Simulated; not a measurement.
# What PBE and CCSD(T) cost for SiHSO

SiHSO has 4 atoms, and is taken here as neutral and with spin multiplicity 2. A run at the CCSD(T)/def2-TZVPP level (129 basis functions) finished in 39 s, on 2 threads of an Arm Neoverse V1.

Neighbour distances: Si–S 2.13 Å, Si–O 1.52 Å, S–H 1.34 Å. Single points, run with an electronic-structure code. Settings: def2-TZVPP (129 functions); unrestricted. Hardware for each run: 2 threads of an Arm Neoverse V1.
- PBE-D4: 2.3 s; energy −763.18319 hartree
- r²SCAN-D4: 6.5 s; energy −763.48317 hartree
- B3LYP-D4: 3.8 s; energy −763.61096 hartree
- PBE0-D4: 3.3 s; energy −763.22857 hartree
- ωB97M-V: 11 s; energy −763.50632 hartree
- CCSD(T) (11 frozen orbitals): 39 s; energy −762.51846 hartree, correlation energy −0.55365 hartree

No ratio to PBE-D4 is drawn for the higher levels, because of different settings or searches for a lower state.

The CCSD(T) run was launched with `dft run in.yaml --threads 2 --pin off --events-out ev --progress --plain --max-ram 4352MiB`.

Each time is the wall time of a single run on a host shared with other jobs, which makes it rough. The times of the program are those of a development build of December 2026. Unless noted, its times include a search for a lower state from other starts. The results hold for the settings shown, and need not be converged.
